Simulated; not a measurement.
Timings for Al2SiH6: HF and r²SCAN

Al2SiH6 has 9 atoms, and is taken here as neutral and with spin multiplicity 1. A run at the r²SCAN-D4/def2-SVP level (84 basis functions) took 4.5 s, on 1 thread of an Intel Xeon at 2.5 GHz (Skylake/Cascade Lake). Every run below took under ten seconds.

Neighbour distances: Al–Si 2.49 to 2.59 Å, Al–Al 2.68 Å, Al–H 1.56 to 1.86 Å. Single points, computed with an electronic-structure code. Each run used 1 thread of an Intel Xeon at 2.5 GHz (Skylake/Cascade Lake).

Method     Basis                    Energy (hartree)  HOMO–LUMO gap (eV)  Wall time  Notes
r²SCAN-D4  def2-SVP (84 functions)  −777.45858        1.11                4.5 s      no search from other starts
HF         STO-3G (33 functions)    −766.86535        –                   0.49 s

No cost ratio is given, since the runs differ in settings.

The r²SCAN-D4/def2-SVP run was launched with:
    dft run input.yaml --threads 1 --pin off --max-ram 2610MiB --events-out events.jsonl --progress --plain --runs-dir runs

Each time is the wall time of a single run on a shared host, where other jobs can slow it. The times of the program are those of a development build of December 2026. Unless noted, its times include a search for a lower state from other starts. Results belong to these settings; their convergence is not shown here.
